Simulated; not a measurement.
# Hf2Si2 at 7 levels of theory: results, times and hardware

Hf2Si2 has 4 atoms, and is taken here as neutral and with spin multiplicity 3, which need not be its ground state. A run at the RPA@PBE/def2-TZVP level (154 basis functions) finished in 5.5 s, on 4 threads of an Arm Neoverse V2, building on an earlier run.

Neighbour distances: Hf–Hf 2.80 Å, Hf–Si 2.54 Å. Single points, run with an electronic-structure code. Settings: def2-TZVP (154 functions); unrestricted; no search from other starts; core potential; started from an earlier run. Each one ran with 4 threads of an Arm Neoverse V2.

| Method | Energy (hartree) | Correlation energy (hartree) | Wall time | Notes |
| --- | --- | --- | --- | --- |
| PBE-D4 | −674.65978 | – | 3.4 s |  |
| r²SCAN-D4 | −674.86766 | – | 21 s |  |
| HSE06-D4 | −674.60097 | – | 12 s |  |
| PBE0-D4 | −674.61330 | – | 12 s |  |
| ωB97X-V | −674.66158 | – | 50 s |  |
| B2PLYP | −674.41539 | – | 34 s | 10 frozen orbitals |
| RPA@PBE | −673.75554 | −1.23038 | 5.5 s | 10 frozen orbitals |

No ratio to PBE-D4 is drawn for the higher levels, because of a start from an earlier run.

The RPA@PBE run was launched with `dft run in.yaml --threads 4 --pin off --events-out ev --progress --plain --max-ram 3916MiB`.

Times are wall-clock times, each measured once on a host shared with other jobs, which makes it rough. The program was a development build of December 2026, and later builds may differ in speed. The results hold for the settings shown, and need not be converged.
